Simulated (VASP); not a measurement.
How long does r²SCAN take for LiY?

The system is a crystal of composition LiY. A run at the r²SCAN level (4 atoms, 5×5×5 k mesh) needed 4.7 min in VASP, with 1 MPI rank on an Intel Xeon.

Starting cell: 4 atoms, space group P4/mmm, edges of 4.755 Å, angles of 90°, 26.88 Å³ per atom. Relaxations of cell and atoms, run with VASP 6.6.1. Settings: plane waves to 600 eV with PAW (Li_sv, Y_sv); a 9×9×9 k mesh; no spin polarisation.

Method  Relaxed volume (Å³/atom)  Gap (eV)  Wall time  Hardware
LDA     23.81                     none      60 min     1 MPI rank, AMD EPYC 7R43 (Zen 3)
PBEsol  24.92                     none      38 min     1 MPI rank, virtual AMD Turin

No ratio is drawn from the two times, since the runs differ in hardware and settings. A busy host probably lengthened the run of PBEsol.

Another cell: 4 atoms, space group P4/mmm, edges of 4.761 Å, angles of 90°, 26.98 Å³ per atom. Single point with forces, stress and fields on a grid, computed with VASP 6.6.1. Settings: plane waves to 830 eV with PAW (Li_sv, Y_sv); a 5×5×5 k mesh; no spin polarisation. r²SCAN took 4.7 min with 1 MPI rank on an Intel Xeon. Result: no gap, pressure −0.1 GPa.

The time of r²SCAN includes a first step with PBE, which took 65 s.

Each step of the r²SCAN run was launched with:
    mpirun -np 1 vasp_std > vasp.out

Each time is the wall time of a single run on a shared host, where other jobs can slow it. The results hold for the settings shown, and need not be converged.
